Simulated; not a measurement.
# Timings for C5H7NO2: r²SCAN, CCSD(T) and more

C5H7NO2 (SMILES COc1cccn1O) has 15 atoms, and is taken here as neutral and with spin multiplicity 1. A run at the CCSD(T)/def2-SVP level (147 basis functions) took 58 s, on 2 threads of an Intel Xeon Platinum 8375C (Ice Lake). Every run below took under a minute.

Neighbour distances include: N–O 1.35 Å, C–O 1.34 to 1.40 Å, C–N 1.36 to 1.37 Å, C–C 1.37 to 1.43 Å. Single points, computed with an electronic-structure code. Hardware for each run: 2 threads of an Intel Xeon Platinum 8375C (Ice Lake).

| Method | Basis | Energy (hartree) | Correlation energy (hartree) | Wall time | Notes |
| --- | --- | --- | --- | --- | --- |
| MP2 | def2-TZVPP (346 functions) | −399.12163 | −1.48080 | 16 s | 8 frozen orbitals |
| CCSD(T) | def2-SVP (147 functions) | −398.46889 | −1.28526 | 58 s | 8 frozen orbitals |

No cost ratio is given, since the runs differ in settings.

Another geometry was used too. Neighbour distances include: N–O 1.38 Å, C–O 1.37 to 1.41 Å, C–N 1.35 to 1.36 Å, C–C 1.37 to 1.41 Å. Single point, computed with an electronic-structure code. Settings: def2-SVP (147 functions); no search from other starts. r²SCAN-D4 took 3.3 s on 2 threads of an Intel Xeon Platinum 8375C (Ice Lake). Result: energy −399.33428 hartree, HOMO–LUMO gap 5.49 eV.

The CCSD(T)/def2-SVP run was launched with `dft run input.yaml --threads 2 --pin off --max-ram 5220MiB --events-out events.jsonl --progress --plain --runs-dir runs`.

Each time is the wall time of a single run on a host shared with other jobs, which makes it rough. The times of the program are those of a development build of December 2026. Unless noted, its times include a search for a lower state from other starts. The results hold for the settings shown, and need not be converged.
